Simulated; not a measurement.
# What PBE0 and CCSD(T) cost for Al2SiNH7

Al2SiNH7 (SMILES [AlH2][N]([AlH2])[SiH3]) has 11 atoms, and is taken here as neutral and with spin multiplicity 1. A run at the CCSD(T)/def2-SVP level (103 basis functions) took 2.5 s, on 2 threads of an Intel Xeon 6975P-C (Granite Rapids).

Neighbour distances: Si–N 1.77 Å, Al–N 1.82 Å, Si–H 1.51 Å, Al–H 1.59 to 1.60 Å. Single points, run with an electronic-structure code. Each one ran with 2 threads of an Intel Xeon 6975P-C (Granite Rapids).

| Method | Basis | Energy (hartree) | Correlation energy (hartree) | HOMO–LUMO gap (eV) | Dipole (D) | Wall time | Notes |
| --- | --- | --- | --- | --- | --- | --- | --- |
| PBE0 | def2-TZVPD (229 functions) | −832.98750 | – | 6.68 | 0.33 | 4.8 s | also forces |
| MP2 | def2-TZVPP (255 functions) | −831.91628 | −0.50323 | – | – | 3.6 s | 16 frozen orbitals |
| CCSD(T) | def2-SVP (103 functions) | −831.54366 | −0.47069 | – | – | 2.5 s | 16 frozen orbitals |

No ratio to PBE0/def2-TZVPD is drawn for MP2/def2-TZVPP or CCSD(T)/def2-SVP, since the runs differ in settings.

The CCSD(T)/def2-SVP run was launched with `dft run input.yaml --threads 2 --pin off --max-ram 4350MiB --events-out events.jsonl --progress --plain --runs-dir runs`.

Each time is the wall time of a single run on a shared host, where other jobs can slow it. The times of the program are those of a development build of December 2026. Unless noted, its times include a search for a lower state from other starts. Results belong to these settings; their convergence is not shown here.
